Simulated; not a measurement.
C4H6F3NO at 4 levels of theory: results, times and hardware

C4H6F3NO (SMILES NC1CC(C(F)(F)F)O1) has 15 atoms, and is taken here as neutral and with spin multiplicity 1. A run at the CCSD(T)/def2-SVP level (156 basis functions) took 3.8 min, on 2 threads of an Intel Xeon at 2.5 GHz (Skylake/Cascade Lake). Every run below took under five minutes.

Neighbour distances include: C–F 1.35 to 1.36 Å, C–O 1.43 to 1.49 Å, C–N 1.41 Å, C–C 1.53 to 1.54 Å. Single points, computed with an electronic-structure code. Each run used 2 threads of an Intel Xeon at 2.5 GHz (Skylake/Cascade Lake).

Method   Basis                       Energy (hartree)  Correlation energy (hartree)  HOMO–LUMO gap (eV)  Dipole (D)  Wall time  Notes
PBE0     def2-SVPD (240 functions)   −584.52809        –                             8.35                2.89        28 s       also forces
MP2      def2-TZVPP (363 functions)  −584.66225        −1.84418                      –                   –           56 s       9 frozen orbitals
CCSD(T)  def2-SVP (156 functions)    −583.64638        −1.52991                      –                   –           3.8 min    9 frozen orbitals

No ratio to PBE0/def2-SVPD is drawn for MP2/def2-TZVPP or CCSD(T)/def2-SVP, since the runs differ in settings.

Another geometry was used too. Neighbour distances include: C–F 1.33 to 1.35 Å, C–O 1.42 to 1.44 Å, C–N 1.42 Å, C–C 1.53 to 1.56 Å. Single point, computed with an electronic-structure code. Settings: def2-SVP (156 functions); no search from other starts. r²SCAN-D4 took 8.4 s on 2 threads of an Intel Xeon at 2.5 GHz (Skylake/Cascade Lake). Result: energy −584.79629 hartree, HOMO–LUMO gap 7.11 eV.

The CCSD(T)/def2-SVP run was launched with:
    dft run input.yaml --threads 2 --pin off --max-ram 5220MiB --events-out events.jsonl --progress --plain --runs-dir runs

Each time is the wall time of a single run on a host shared with other jobs, which makes it rough. The times of the program are those of a development build of December 2026. Unless noted, its times include a search for a lower state from other starts. Results belong to these settings; their convergence is not shown here.
